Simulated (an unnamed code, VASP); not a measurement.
# SrPdTl2 at 2 levels of theory: results, times and hardware

The system is a crystal of composition SrPdTl2. A relaxation of cell and atoms at the r²SCAN level (8 atoms, 10×10×6 k mesh) needed 29 min in the unnamed code, on 1 thread of an Arm Neoverse V2.

Starting cell: 8 atoms, space group Cmcm, edges of 5.945, 5.945 and 8.148 Å, angles of 90°, 90° and 135.6°, 25.20 Å³ per atom. Relaxation of cell and atoms, run with the unnamed code. Further output: fields on a grid. Settings: plane waves to 500 eV with PAW; a 10×10×6 k mesh; no spin polarisation. r²SCAN took 29 min on 1 thread of an Arm Neoverse V2. Result: relaxed volume 25.84 Å³/atom, no gap.

Another cell: 8 atoms, space group Cmcm, edges of 6.008, 6.008 and 8.292 Å, angles of 90°, 90° and 136.3°, 25.84 Å³ per atom. Single point with forces, stress and fields on a grid, run with VASP 6.6.1. Settings: plane waves to 500 eV with PAW (Pd, Sr_sv, Tl_d); a 10×10×6 k mesh; no spin polarisation; RPBE. Result: no gap, pressure 4.2 GPa, largest force 0.190 eV/Å.

The r²SCAN run was launched with `dft run input.yaml --threads 1 --pin off --max-ram 2560MiB --backend cpu --events-out ev --progress --plain --runs-dir out`.

Each time is the wall time of a single run on a shared host, where other jobs can slow it. The unnamed code was a development build of December 2026, and later builds may differ in speed. The results hold for the settings shown, and need not be converged.
